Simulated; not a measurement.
# C2H2OS at 6 levels of theory: results, times and hardware

C2H2OS (SMILES C#CSO) has 6 atoms, and is taken here as neutral and with spin multiplicity 1. A run at the CCSD(T)/def2-TZVPP level (163 basis functions) took 18 s, on 2 threads of an AMD EPYC 7R13 (Zen 3). Every run below took under a minute.

Neighbour distances include: S–O 1.65 Å, C–S 1.67 Å, C–C 1.21 Å, O–H 0.96 Å. Single points, run with an electronic-structure code. Settings: def2-TZVPP (163 functions). Hardware for each run: 2 threads of an AMD EPYC 7R13 (Zen 3).

| Method | Energy (hartree) | Correlation energy (hartree) | HOMO–LUMO gap (eV) | Wall time | Notes |
| --- | --- | --- | --- | --- | --- |
| PBE-D4 | −550.46773 | – | – | 1.1 s |  |
| r²SCAN-D4 | −550.69644 | – | – | 2.0 s |  |
| B3LYP-D4 | −550.83320 | – | – | 1.6 s |  |
| PBE0-D4 | −550.49449 | – | 5.25 | 1.4 s |  |
| ωB97M-V | −550.73679 | – | – | 3.8 s |  |
| CCSD(T) | −550.03452 | −0.76886 | – | 18 s | 8 frozen orbitals |

At the same numerical settings on the same kind of machine, r²SCAN-D4 took about 1.9 times as long as PBE-D4, ωB97M-V about 3.6 times and CCSD(T) about 17 times.

The CCSD(T) run was launched with `dft run in.yaml --threads 2 --pin off --events-out ev --progress --plain --max-ram 4352MiB`.

Times are wall-clock times, each measured once on a host shared with other jobs, which makes it rough. The program was a development build of December 2026, and later builds may differ in speed. Unless noted, its times include a search for a lower state from other starts. Results belong to these settings; their convergence is not shown here.
